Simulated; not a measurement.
# Se6: results and run times by method

Se6 has 6 atoms, and is taken here with a charge of +1 and with spin multiplicity 2. A run at the RPA@PBE/def2-SVP level (192 basis functions) needed 18 s, on 4 threads of an Arm Neoverse V1, building on an earlier run. Every run below took under a minute.

Neighbour distances: Se–Se 2.31 to 2.41 Å. Single points, computed with an electronic-structure code. Settings: def2-SVP (192 functions); unrestricted; no search from other starts; started from an earlier run. Hardware for each run: 4 threads of an Arm Neoverse V1.

| Method | Energy (hartree) | Correlation energy (hartree) | Wall time | Notes |
| --- | --- | --- | --- | --- |
| LDA | −14386.90291 | – | 3.2 s |  |
| PBE-D4 | −14405.27284 | – | 7.5 s | also forces |
| r²SCAN-D4 | −14407.35972 | – | 19 s |  |
| BHLYP-D4 | −14407.28989 | – | 27 s |  |
| PBE0-D4 | −14405.69029 | – | 18 s |  |
| MP2 | −14398.43808 | −1.39827 | 36 s | 54 frozen orbitals |
| RPA@PBE | −14398.93875 | −2.00159 | 18 s | 54 frozen orbitals |

No ratio to PBE-D4 is drawn for the higher levels, since the runs differ in settings.

The RPA@PBE run was launched with `dft run in.yaml --threads 4 --pin off --events-out ev --progress --plain --max-ram 4787MiB`.

Times are wall-clock times, each measured once on a shared host, where other jobs can slow it. The times of the program are those of a development build of December 2026. The results hold for the settings shown, and need not be converged.
